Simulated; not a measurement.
Timings for C5H7FS2: r²SCAN, CCSD(T) and more

C5H7FS2 (SMILES FC=C1CCSCS1) has 15 atoms, and is taken here as neutral and with spin multiplicity 1. A run at the CCSD(T)/def2-SVP level (155 basis functions) finished in 46 s, on 4 threads of an Arm Neoverse V1. Every run below took under a minute.

Neighbour distances: C–S 1.77 to 1.84 Å, C–F 1.34 Å, C–C 1.34 to 1.53 Å, C–H 1.09 to 1.11 Å. Single points, run with an electronic-structure code. Each one ran with 4 threads of an Arm Neoverse V1.

Method   Basis                       Energy (hartree)  Correlation energy (hartree)  Wall time  Notes
MP2      def2-TZVPP (368 functions)  −1089.43294       −1.42166                      14 s       16 frozen orbitals
CCSD(T)  def2-SVP (155 functions)    −1088.62630       −1.23500                      46 s       16 frozen orbitals

No ratio is drawn from the two times, since the runs differ in settings.

Another geometry was used too. Neighbour distances: C–S 1.77 to 1.83 Å, C–F 1.34 Å, C–C 1.33 to 1.52 Å, C–H 1.08 to 1.09 Å. Single point, computed with an electronic-structure code. Settings: def2-SVP (155 functions); no search from other starts. r²SCAN-D4 took 2.4 s on 4 threads of an Arm Neoverse V1. Result: energy −1090.25960 hartree.

The CCSD(T)/def2-SVP run was launched with:
    dft run input.yaml --threads 4 --pin off --max-ram 7830MiB --events-out events.jsonl --progress --plain --runs-dir runs

Times are wall-clock times, each measured once on a host shared with other jobs, which makes it rough. The program was a development build of December 2026, and later builds may differ in speed. Unless noted, its times include a search for a lower state from other starts. The results hold for the settings shown, and need not be converged.
